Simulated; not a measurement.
# CH6AlO at 2 levels of theory: results, times and hardware

CH6AlO (SMILES [CH3][AlH][OH2+]) has 9 atoms, and is taken here with a charge of +1 and with spin multiplicity 3, which need not be its ground state. A run at the PBE0/def2-TZVPD level (174 basis functions) needed 15 s, on 2 threads of an Intel Xeon at 2.5 GHz (Skylake/Cascade Lake).

Neighbour distances include: Al–O 1.89 Å, Al–C 1.91 Å, Al–H 1.56 Å, O–H 0.97 Å. Single point, run with an electronic-structure code. Settings: def2-TZVPD (174 functions); unrestricted. PBE0 took 15 s on 2 threads of an Intel Xeon at 2.5 GHz (Skylake/Cascade Lake). Result: energy −358.74507 hartree.

Another geometry was used too. Neighbour distances include: Al–O 1.85 Å, Al–C 1.95 Å, Al–H 1.53 Å, O–H 0.97 to 0.98 Å. Single point, run with an electronic-structure code. Settings: def2-SVP (76 functions); unrestricted; no search from other starts. r²SCAN-D4 took 4.5 s on 2 threads of an Intel Xeon at 2.5 GHz (Skylake/Cascade Lake). Result: energy −358.67881 hartree.

The PBE0/def2-TZVPD run was launched with `dft run input.yaml --threads 2 --pin off --max-ram 4350MiB --events-out events.jsonl --progress --plain --runs-dir runs`.

Each time is the wall time of a single run on a host shared with other jobs, which makes it rough. The times of the program are those of a development build of December 2026. Unless noted, its times include a search for a lower state from other starts. The results hold for the settings shown, and need not be converged.
